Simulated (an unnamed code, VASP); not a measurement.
KLaF4 at 2 levels of theory: results, times and hardware

The system is a periodic cell of composition KLaF4. A relaxation of the atoms at the r²SCAN level (24 atoms, 2×2×2 k mesh) took 45 s in the unnamed code, on 8 threads of an Arm Neoverse V1.

Starting cell: 24 atoms, space group P1, edges of 8.164, 8.164 and 8.446 Å, angles of 118.9°, 118.9° and 90°, 17.12 Å³ per atom. Relaxation of the atoms, computed with the unnamed code. Settings: plane waves to 500 eV with PAW; a 2×2×2 k mesh; no spin polarisation. r²SCAN took 45 s on 8 threads of an Arm Neoverse V1. Result: gap 7.16 eV.

Another cell: 24 atoms, space group P4/mmm, edges of 8.301, 8.301 and 8.592 Å, angles of 118.9°, 118.9° and 90°, 18.01 Å³ per atom. Single point with forces and stress, computed with VASP 6.6.1. Settings: plane waves to 600 eV with PAW (F, K_sv, La); a 2×2×2 k mesh; no spin polarisation; PBE+U (U = 3.5 eV on F). Result: gap 6.29 eV, pressure −2.5 GPa, largest force 0.167 eV/Å.

The r²SCAN run was launched with:
    dft run input.yaml --threads 8 --pin off --max-ram 16384MiB --backend cpu --events-out ev --progress --plain --runs-dir out

Each time is the wall time of a single run on a shared host, where other jobs can slow it. The unnamed code was a development build of December 2026, and later builds may differ in speed. Gaps are read on the k mesh, which can miss the band edges. The results hold for the settings shown, and need not be converged.
